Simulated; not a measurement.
# C4H6ClGeN at 3 levels of theory: results, times and hardware

C4H6ClGeN (SMILES Clc1cc[c]([GeH3])[nH]1) has 13 atoms, and is taken here as neutral and with spin multiplicity 1. A run at the CCSD(T)/def2-SVP level (150 basis functions) finished in 71 s, on 2 threads of an Arm Neoverse V2. Every run below took under five minutes.

Neighbour distances include: Ge–C 1.94 Å, C–Cl 1.73 Å, C–N 1.37 to 1.38 Å, C–C 1.38 to 1.42 Å. Single points, computed with an electronic-structure code. Hardware for each run: 2 threads of an Arm Neoverse V2.

| Method | Basis | Energy (hartree) | Correlation energy (hartree) | Wall time | Notes |
| --- | --- | --- | --- | --- | --- |
| MP2 | def2-TZVPP (329 functions) | −2745.63238 | −1.29215 | 18 s | 19 frozen orbitals |
| CCSD(T) | def2-SVP (150 functions) | −2744.82833 | −1.14100 | 71 s | 19 frozen orbitals |

No cost ratio is given, since the runs differ in settings.

Another geometry was used too. Neighbour distances include: Ge–C 1.93 Å, C–Cl 1.71 Å, C–N 1.35 to 1.37 Å, C–C 1.37 to 1.41 Å. Single point, run with an electronic-structure code. Settings: def2-SVP (150 functions); no search from other starts. r²SCAN-D4 took 4.2 s on 2 threads of an Arm Neoverse V2. Result: energy −2747.25778 hartree, HOMO–LUMO gap 5.01 eV.

The CCSD(T)/def2-SVP run was launched with `dft run input.yaml --threads 2 --pin off --max-ram 5220MiB --events-out events.jsonl --progress --plain --runs-dir runs`.

Each time is the wall time of a single run on a host shared with other jobs, which makes it rough. The times of the program are those of a development build of December 2026. Unless noted, its times include a search for a lower state from other starts. Results belong to these settings; their convergence is not shown here.
